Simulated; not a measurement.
# The cost of calculations on C2H5NOSi

C2H5NOSi has 10 atoms, and is taken here with a charge of +1 and with spin multiplicity 2. A run at the PBE0-D4/def2-TZVP level (191 basis functions) took 23 s, on 4 threads of an Intel Xeon at 2.5 GHz, building on an earlier run. Every run below took under a minute.

Neighbour distances include: Si–N 1.74 Å, Si–C 1.88 Å, C–O 1.18 Å, C–N 1.21 Å. Single points, computed with an electronic-structure code. Settings: def2-TZVP (191 functions); unrestricted; no search from other starts; started from an earlier run. Hardware for each run: 4 threads of an Intel Xeon at 2.5 GHz.

| Method | Energy (hartree) | Wall time |
| --- | --- | --- |
| PBE-D4 | −498.07657 | 19 s |
| r²SCAN-D4 | −498.32254 | 25 s |
| PBE0-D4 | −498.09305 | 23 s |

No ratio to PBE-D4 is drawn for r²SCAN-D4 or PBE0-D4, because of a start from an earlier run.

The PBE0-D4 run was launched with `dft run in.yaml --threads 4 --pin off --events-out ev --progress --plain --max-ram 3916MiB`.

Each time is the wall time of a single run on a shared host, where other jobs can slow it. The program was a development build of December 2026, and later builds may differ in speed. The results hold for the settings shown, and need not be converged.
